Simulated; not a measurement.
# LiPH2: results and run times by method

LiPH2 has 4 atoms, and is taken here as neutral and with spin multiplicity 1. A run at the full CI/6-31G level (26 basis functions) took 54 s, on 1 thread of an Intel Xeon Platinum 8488C (Sapphire Rapids).

Neighbour distances: P–H 1.42 to 1.43 Å. No bond of normal length joins PH2 and Li, which come within 3.07 Å. Single points, run with an electronic-structure code. Settings: 6-31G (26 functions). Each one ran with 1 thread of an Intel Xeon Platinum 8488C (Sapphire Rapids).

| Method | Energy (hartree) | Correlation energy (hartree) | Dipole (D) | Wall time | Notes |
| --- | --- | --- | --- | --- | --- |
| PBE | −349.78231 | – | – | 3.1 s | unrestricted |
| revPBE | −349.90817 | – | – | 3.0 s | unrestricted |
| r²SCAN | −349.93693 | – | 7.00 | 4.8 s | unrestricted; also forces |
| HF | −349.24031 | – | – | 0.39 s | unrestricted |
| B3LYP | −349.99555 | – | – | 3.8 s | unrestricted |
| PBE0 | −349.81358 | – | 9.20 | 4.8 s | unrestricted; also forces |
| ωB97M-V | −349.92813 | – | 9.61 | 4.2 s | unrestricted; also forces |
| B2PLYP | −349.78348 | – | – | 2.1 s | 6 frozen orbitals; unrestricted |
| RPA@PBE | −349.37845 | −0.15515 | – | 4.1 s | 6 frozen orbitals; unrestricted |
| CCSD(T) | −349.32206 | −0.08300 | – | 1.2 s | 6 frozen orbitals; unrestricted; also forces |
| CCSDT(Q) | −349.32257 | −0.08351 | – | 3.0 s | 6 frozen orbitals; unrestricted |
| CCSDTQ | −349.32254 | −0.08348 | – | 6.0 s | 6 frozen orbitals |
| full CI | −349.32254 | – | – | 54 s | 6 frozen orbitals |

On like hardware and at like settings, full CI took about 8.9 times as long as CCSDTQ. Some correlated runs don't start from the lowest Hartree–Fock determinant. ⟨S²⟩ of the unrestricted determinant reaches 1.01, against 0.00 for a pure spin state. CCSDT(Q) lies 0.51 millihartree below CCSD(T).

The full CI run was launched with `dft run in.yaml --threads 1 --pin off --events-out ev --progress --plain --max-ram 2393MiB`.

Times are wall-clock times, each measured once on a host shared with other jobs, which makes it rough. The program was a development build of December 2026, and later builds may differ in speed. Unless noted, its times include a search for a lower state from other starts. The results hold for the settings shown, and need not be converged.
